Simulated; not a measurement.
Timings for C8H20N2Si2: LDA, CCSD(T) and more

C8H20N2Si2 (SMILES C[Si](C)(C)N=CC=N[Si](C)(C)C) has 32 atoms, and is taken here as neutral and with spin multiplicity 1. A run at the CCSD(T)/def2-TZVPP level (674 basis functions) finished in 2.4 min, on one NVIDIA H100 GPU and 11 threads of an AMD EPYC 7R13 (Zen 3). Every run below took under five minutes.

Neighbour distances include: Si–N 1.75 Å, Si–C 1.87 Å, C–N 1.26 Å, C–C 1.48 Å. Single points, computed with an electronic-structure code. Each run used one NVIDIA H100 GPU and 11 threads of an AMD EPYC 7R13 (Zen 3).

Method        Basis                        Energy (hartree)  Correlation energy (hartree)  HOMO–LUMO gap (eV)  Wall time  Notes
LDA           def2-TZVPP (674 functions)   −999.44246        –                             2.41                2.0 s
revPBE-D4     def2-TZVPP (674 functions)   −1005.48615       –                             2.55                2.1 s
B97M-V        def2-TZVPP (674 functions)   −1005.51500       –                             3.18                3.0 s
r²SCAN-D4     def2-TZVPP (674 functions)   −1005.36057       –                             2.89                2.7 s      also forces
CAM-B3LYP-D4  def2-TZVPP (674 functions)   −1005.46203       –                             7.48                2.5 s
HSE06-D4      def2-TZVPP (674 functions)   −1004.87826       –                             4.10                2.7 s
PBE0-D4       def2-TZVPP (674 functions)   −1004.91860       –                             4.89                2.3 s
PBE-QIDH      def2-TZVPP (674 functions)   −1004.66609       –                             –                   3.6 s      20 frozen orbitals
MP2           def2-QZVPP (1310 functions)  −1003.82180       −2.14954                      –                   8.0 s      20 frozen orbitals
RPA@PBE       def2-TZVPP (674 functions)   −1004.87941       −3.37445                      –                   4.3 s      20 frozen orbitals
CCSD(T)       def2-TZVPP (674 functions)   −1003.85486       −2.22034                      –                   2.4 min    20 frozen orbitals

No ratio to LDA/def2-TZVPP is drawn for the higher levels, because of different settings or a GPU on a shared host.

The CCSD(T)/def2-TZVPP run was launched with:
    dft run in.yaml --threads 11 --pin off --events-out ev --progress --plain --max-ram 110592MiB --backend cuda --devices 0, --max-vram 75GiB

Times are wall-clock times, each measured once on a host shared with other jobs, which makes it rough. The times of the program are those of a development build of December 2026. Unless noted, its times include a search for a lower state from other starts. The results hold for the settings shown, and need not be converged.
